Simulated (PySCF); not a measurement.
# The cost of calculations on CH3Br

CH3Br has 5 atoms, and is taken here with a charge of −1 and with spin multiplicity 2. A run at the PBE0-D3(BJ)/def2-QZVP level (222 basis functions) needed 8.8 s in PySCF, on 1 thread of an Arm Neoverse V1. Every run below took under ten seconds.

Neighbour distances: C–Br 1.93 Å, C–H 1.10 Å. Single points, run with PySCF 2.14.0 (with in-house routines). Settings: unrestricted; density fitting. Hardware for each run: 1 thread of an Arm Neoverse V1.
- BLYP-D3(BJ) (ma-def2-TZVP, 105 functions): 5.4 s; energy −2614.05937 hartree
- OPBE (ma-def2-TZVP, 105 functions): 5.1 s; energy −2614.78455 hartree
- BHandHLYP (ma-def2-TZVP, 105 functions): 2.8 s; energy −2614.01159 hartree
- CAM-B3LYP-D3(BJ) (ma-def2-TZVP, 105 functions): 3.5 s; energy −2614.15328 hartree
- PBE0-D3(BJ) (ma-def2-TZVP, 105 functions): 3.3 s; energy −2613.70698 hartree
- PBE0-D3(BJ) (def2-QZVP, 222 functions): 8.8 s; energy −2613.73521 hartree

With matching settings and hardware, CAM-B3LYP-D3(BJ)/ma-def2-TZVP took about 0.64 times as long as BLYP-D3(BJ)/ma-def2-TZVP. A ratio under one can come from fewer iterations or a quieter host. No ratio to BLYP-D3(BJ)/ma-def2-TZVP is drawn for BHandHLYP/ma-def2-TZVP, PBE0-D3(BJ)/ma-def2-TZVP or PBE0-D3(BJ)/def2-QZVP, because of different settings, a very short run or possibly different loads on the hosts. The highest filled level lies above zero in at least one run, where the extra charge is then held only by the finite basis.

Times are wall-clock times, each measured once on a host shared with other jobs, which makes it rough. The results hold for the settings shown, and need not be converged.
